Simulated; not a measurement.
# Timings for C9H28Si13: PBE, PBE-QIDH and more

C9H28Si13 has 50 atoms, and is taken here with a charge of −1 and with spin multiplicity 2. A run at the PBE-QIDH/6-31++G** level (616 basis functions) finished in 66 s, on one NVIDIA H100 GPU and 2 threads of an AMD EPYC 7R13 (Zen 3).

Neighbour distances: Si–C 1.90 to 1.91 Å, Si–H 1.51 Å, C–H 1.11 Å. Single points, computed with an electronic-structure code. Settings: def2-TZVP (928 functions); unrestricted; no search from other starts; density fitting. Each run used one NVIDIA H100 GPU and 2 threads of an AMD EPYC 7R13 (Zen 3).
- PBE-D4 (started from an earlier run): 15 s; energy −4121.46449 hartree
- PBE0-D4: 19 s; energy −4121.90029 hartree
- r²SCAN0-D4 (started from an earlier run): 22 s; energy −4123.23782 hartree

No ratio to PBE-D4 is drawn for PBE0-D4 or r²SCAN0-D4, because of different settings or a start from an earlier run. The highest filled level lies above zero in at least one run, where the extra charge is then held only by the finite basis.

Another geometry was used too. Neighbour distances: Si–C 1.79 to 1.99 Å, Si–H 1.43 to 1.62 Å, C–H 1.04 to 1.17 Å. The geometry need not be a minimum. Single point, computed with an electronic-structure code. Settings: 6-31++G** (616 functions); unrestricted; no search from other starts; density fitting. PBE-QIDH (74 frozen orbitals) took 66 s on one NVIDIA H100 GPU and 2 threads of an AMD EPYC 7R13 (Zen 3). Result: energy −4119.96662 hartree.

The PBE-QIDH/6-31++G** run was launched with `dft run in.yaml --threads 2 --pin off --events-out ev --progress --plain --max-ram 32768MiB --backend cuda --devices 0, --max-vram 18GiB`.

Times are wall-clock times, each measured once on a host shared with other jobs, which makes it rough. Other jobs may have used the GPU too. The times of the program are those of a development build of December 2026. The results hold for the settings shown, and need not be converged.
